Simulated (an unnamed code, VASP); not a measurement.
# RbCoO3: results and run times by method

The system is a crystal of composition RbCoO3. A run at the r²SCAN level (5 atoms, 9×9×9 k mesh) needed 5.0 min in VASP, with 1 MPI rank on an AMD EPYC 7R13 (Zen 3).

Cell: 5 atoms, space group Pm-3m, edges of 3.993 Å, angles of 90°, 12.73 Å³ per atom. Single point, computed with VASP 6.6.1. Settings: plane waves to 660 eV with PAW (Co, O, Rb_sv); a 9×9×9 k mesh; no spin polarisation. r²SCAN took 5.0 min with 1 MPI rank on an AMD EPYC 7R13 (Zen 3). Result: no gap, pressure −13.2 GPa.

The time of r²SCAN includes a first step with PBE, which took 87 s. A busy host probably lengthened the run of r²SCAN.

Another cell: 5 atoms, space group Pm-3m, edges of 4.167 Å, angles of 90°, 14.47 Å³ per atom. Single point with forces, stress and populations, run with the unnamed code. Settings: plane waves to 420 eV with PAW; an 8×8×8 k mesh; spin-polarised; PBE. Result: no gap, pressure −12.1 GPa, net moment 4.64 μB.

Each step of the r²SCAN run was launched with `mpirun -np 1 vasp_std > vasp.out`.

Each time is the wall time of a single run on a host shared with other jobs, which makes it rough. Results belong to these settings; their convergence is not shown here.
